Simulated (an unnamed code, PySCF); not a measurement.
# GeH3O3 at 10 levels of theory: results, times and hardware

GeH3O3 has 7 atoms, and is taken here as neutral and with spin multiplicity 2. A run at the CCSD(T)/def2-QZVPP level (333 basis functions) took 13 s in the unnamed code, on one NVIDIA H100 GPU and 2 threads of an AMD EPYC 7R13 (Zen 3).

Neighbour distances: Ge–O 1.78 Å, O–H 0.96 Å. Single points, computed with the unnamed code. Settings: unrestricted.

| Method | Basis | Energy (hartree) | Dipole (D) | Wall time | Hardware | Notes |
| --- | --- | --- | --- | --- | --- | --- |
| LDA | def2-TZVPP | −2299.86177 | 1.50 | 0.50 s | 8 threads, Intel Xeon 6975P-C (Granite Rapids) | also forces |
| PBE-D4 | def2-TZVPP | −2304.09083 | 1.47 | 0.75 s | 8 threads, Intel Xeon 6975P-C (Granite Rapids) | also forces |
| B97M-V | def2-TZVPP | −2304.17193 | 1.58 | 2.1 s | 8 threads, Intel Xeon 6975P-C (Granite Rapids) | also forces |
| r²SCAN-D4 | def2-TZVPP | −2304.52120 | 1.59 | 1.3 s | 8 threads, Intel Xeon 6975P-C (Granite Rapids) | also forces |
| B3LYP-D4 | def2-TZVPP | −2304.68740 | 1.73 | 1.2 s | 8 threads, Intel Xeon 6975P-C (Granite Rapids) | also forces |
| PBE0-D4 | def2-TZVPP | −2304.13506 | 1.72 | 1.2 s | 8 threads, Intel Xeon 6975P-C (Granite Rapids) | also forces |
| ωB97M-V | def2-TZVPP | −2304.45342 | 1.84 | 3.0 s | 8 threads, Intel Xeon 6975P-C (Granite Rapids) | also forces |
| B2PLYP | def2-TZVPP | −2304.12619 | – | 1.7 s | 8 threads, Intel Xeon 6975P-C (Granite Rapids) |  |
| MP2 | def2-TZVPP | −2302.82173 | – | 0.99 s | 8 threads, Intel Xeon 6975P-C (Granite Rapids) |  |
| CCSD(T) | def2-TZVPP | −2302.85773 | – | 33 s | 8 threads, Intel Xeon 6975P-C (Granite Rapids) |  |
| CCSD(T) | def2-QZVPP (333 functions) | −2302.84306 | – | 13 s | 1 × NVIDIA H100 + 2 threads, AMD EPYC 7R13 (Zen 3) |  |

No ratio to PBE-D4/def2-TZVPP is drawn for the higher levels, because of different hardware or settings or searches for a lower state.

Neighbour distances: Ge–O 1.78 Å, O–H 0.96 Å. Single points, run with PySCF 2.14.0. Settings: unrestricted; density fitting. Each one ran with 2 threads of an AMD EPYC 7R43 (Zen 3).

| Method | Basis | Energy (hartree) | Correlation energy (hartree) | Dipole (D) | Notes |
| --- | --- | --- | --- | --- | --- |
| PBE-D4 | def2-TZVPP (183 functions) | −2304.09054 | – | 1.19 |  |
| r²SCAN-D4 | def2-TZVPP (183 functions) | −2304.52113 | – | 1.30 |  |
| B3LYP-D4 | def2-TZVPP (183 functions) | −2304.68741 | – | 1.44 |  |
| B2PLYP | def2-TZVPP (183 functions) | −2304.12615 | – | – | 12 frozen orbitals |
| MP2 | def2-TZVPP (183 functions) | −2302.82158 | −0.95700 | – | 12 frozen orbitals |
| CCSD(T) | def2-SVP (89 functions) | −2302.09710 | −0.80111 | – | 12 frozen orbitals |

The CCSD(T)/def2-SVP run was launched with `python input.py`.

Times are wall-clock times, each measured once on a host shared with other jobs, which makes it rough. Other jobs may have used the GPU too. The times of the unnamed code are those of a development build of December 2026. Unless noted, its times include a search for a lower state from other starts. Results belong to these settings; their convergence is not shown here.
